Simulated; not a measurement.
# The cost of calculations on Ga6As6H18

Ga6As6H18 has 30 atoms, and is taken here with a charge of −1 and with spin multiplicity 2. A run at the PBE0-D4/def2-TZVP level (684 basis functions) took 20 s, on one NVIDIA H100 GPU and 2 threads of an AMD EPYC 7R13 (Zen 3).

Neighbour distances: Ga–As 2.45 to 2.52 Å, As–H 1.52 to 1.53 Å, Ga–H 1.58 to 1.59 Å. Single points, run with an electronic-structure code. Settings: def2-TZVP (684 functions); unrestricted; no search from other starts; density fitting. Each run used one NVIDIA H100 GPU and 2 threads of an AMD EPYC 7R13 (Zen 3).

| Method | Energy (hartree) | Wall time | Notes |
| --- | --- | --- | --- |
| PBE-D4 | −24971.74750 | 13 s | started from an earlier run |
| HF | −24955.35952 | 21 s | started from an earlier run |
| PBE0-D4 | −24972.39313 | 20 s |  |

No ratio to PBE-D4 is drawn for PBE0-D4, since the runs differ in settings. The highest filled level lies above zero in at least one run, where the extra charge is then held only by the finite basis.

The PBE0-D4 run was launched with `dft run in.yaml --threads 2 --pin off --events-out ev --progress --plain --max-ram 32768MiB --backend cuda --devices 0, --max-vram 18GiB`.

Each time is the wall time of a single run on a shared host, where other jobs can slow it. Other jobs may have used the GPU too. The program was a development build of December 2026, and later builds may differ in speed. Results belong to these settings; their convergence is not shown here.
